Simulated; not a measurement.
# How long does CCSD(T) take for C3H6F2Se?

C3H6F2Se (SMILES CC(F)(F)C[SeH]) has 12 atoms, and is taken here as neutral and with spin multiplicity 1. A run at the CCSD(T)/def2-SVP level (132 basis functions) needed 9.6 s, on 4 threads of an AMD EPYC 9R45 (Zen 5). Every run below took under ten seconds.

Neighbour distances include: C–Se 1.97 Å, C–F 1.37 to 1.38 Å, C–C 1.52 to 1.53 Å, Se–H 1.48 Å. Single points, computed with an electronic-structure code. Each one ran with 4 threads of an AMD EPYC 9R45 (Zen 5).

| Method | Basis | Energy (hartree) | Correlation energy (hartree) | Wall time | Notes |
| --- | --- | --- | --- | --- | --- |
| MP2 | def2-TZVPP (287 functions) | −2717.24141 | −1.28624 | 3.0 s | 14 frozen orbitals |
| CCSD(T) | def2-SVP (132 functions) | −2716.37579 | −1.09767 | 9.6 s | 14 frozen orbitals |

No cost ratio is given, since the runs differ in settings.

Another geometry was used too. Neighbour distances include: C–Se 1.97 Å, C–F 1.36 to 1.37 Å, C–C 1.52 Å, Se–H 1.44 Å. Single point, computed with an electronic-structure code. Settings: def2-SVP (132 functions); no search from other starts. r²SCAN-D4 took 0.70 s on 4 threads of an AMD EPYC 9R45 (Zen 5). Result: energy −2718.48221 hartree.

The CCSD(T)/def2-SVP run was launched with `dft run input.yaml --threads 4 --pin off --max-ram 7830MiB --events-out events.jsonl --progress --plain --runs-dir runs`.

Each time is the wall time of a single run on a shared host, where other jobs can slow it. The program was a development build of December 2026, and later builds may differ in speed. Unless noted, its times include a search for a lower state from other starts. The results hold for the settings shown, and need not be converged.
